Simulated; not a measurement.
# Y2PdO4 at 3 levels of theory: results, times and hardware

The system is a crystal of composition Y2PdO4. A run at the HSE06 level (7 atoms, 4×4×6 k mesh) took 18 min, on 1 thread of an Arm Neoverse V2.

Cell: 7 atoms, space group C2/m, edges of 5.428, 5.428 and 3.659 Å, angles of 92.8°, 92.8° and 61.9°, 13.56 Å³ per atom. Single points, computed with an electronic-structure code. Settings: no spin polarisation. Each run used 1 thread of an Arm Neoverse V2.
- PBE (plane waves to 420 eV with PAW; 6×6×8 mesh; started from an earlier run; also analysis of states): 18 s; gap 1.65 eV
- r²SCAN (plane waves to 500 eV with PAW; 6×6×8 mesh; also forces and stress): 35 s; gap 2.03 eV, pressure −3.0 GPa, largest force 0.093 eV/Å
- HSE06 (plane waves to 420 eV with PAW; 4×4×6 mesh; also forces, stress, bands on a path, DOS, populations and fields on a grid): 18 min; gap 3.51 eV, pressure −4.3 GPa, largest force 0.240 eV/Å

No ratio to PBE is drawn for r²SCAN or HSE06, since the runs differ in settings.

The HSE06 run was launched with `dft run input.yaml --threads 1 --pin off --max-ram 2560MiB --backend cpu --events-out ev --progress --plain --runs-dir out`.

Each time is the wall time of a single run on a host shared with other jobs, which makes it rough. The times of the program are those of a development build of December 2026. Gaps are read on the k mesh, which can miss the band edges. The results hold for the settings shown, and need not be converged.
